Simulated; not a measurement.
# Timings for Be32S31: PBEsol and HSE06

The system is a supercell of composition Be32S31. A run at the HSE06 level (63 atoms, 1×1×1 shifted k mesh) needed 8.1 s, on one NVIDIA GB200 GPU and 8 threads of an Arm Neoverse V2. Every run below took under ten seconds.

Cell: 63 atoms, edges of 9.676 Å, angles of 90°, 14.38 Å³ per atom. Single point with forces, populations and analysis of states, computed with an electronic-structure code. Settings: plane waves to 420 eV with PAW; a 1×1×1 shifted k mesh; no spin polarisation; symmetry off. HSE06 took 8.1 s on one NVIDIA GB200 GPU and 8 threads of an Arm Neoverse V2. Result: largest force 0.038 eV/Å.

At one k point in this cell, the results of HSE06 may be off.

Starting cell: 63 atoms, edges of 9.676 Å, angles of 90°, 14.38 Å³ per atom. Its atoms' positions may differ from those above. Relaxation of the atoms, run with an electronic-structure code. Further output: populations. Settings: plane waves to 420 eV with PAW; a 1×1×1 shifted k mesh; no spin polarisation; symmetry off. PBEsol took 3.0 s on one NVIDIA GB200 GPU and 8 threads of an Arm Neoverse V2. Result: gap 2.75 eV.

The HSE06 run was launched with `dft run in.yaml --threads 8 --pin off --max-ram 118750MiB --runs-dir r --events-out ev --progress --plain --backend cuda --devices 0, --max-vram 170GiB`.

Each time is the wall time of a single run on a host shared with other jobs, which makes it rough. Other jobs may have used the GPU too. The program was a development build of December 2026, and later builds may differ in speed. Gaps lie between the cell's highest filled and lowest empty level on the k mesh. The results hold for the settings shown, and need not be converged.
